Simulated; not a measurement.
# CH10AsBSi at 2 levels of theory: results, times and hardware

CH10AsBSi (SMILES [BH3-][AsH+](C)[SiH3]) has 14 atoms, and is taken here as neutral and with spin multiplicity 1. A run at the r²SCAN-D4/def2-SVP level (128 basis functions) finished in 9.7 s, on 2 threads of an Intel Xeon at 2.5 GHz (Skylake/Cascade Lake). Every run below took under ten seconds.

Neighbour distances include: Si–As 2.32 Å, C–As 1.96 Å, B–As 2.06 Å, As–H 1.50 Å. Single points, run with an electronic-structure code. Hardware for each run: 2 threads of an Intel Xeon at 2.5 GHz (Skylake/Cascade Lake).

| Method | Basis | Energy (hartree) | Wall time | Notes |
| --- | --- | --- | --- | --- |
| r²SCAN-D4 | def2-SVP (128 functions) | −2593.81886 | 9.7 s | no search from other starts |
| HF | STO-3G (47 functions) | −2562.50954 | 2.0 s |  |

No ratio is drawn from the two times, since the runs differ in settings.

The r²SCAN-D4/def2-SVP run was launched with `dft run input.yaml --threads 2 --pin off --max-ram 4350MiB --events-out events.jsonl --progress --plain --runs-dir runs`.

Times are wall-clock times, each measured once on a host shared with other jobs, which makes it rough. The times of the program are those of a development build of December 2026. Unless noted, its times include a search for a lower state from other starts. Results belong to these settings; their convergence is not shown here.
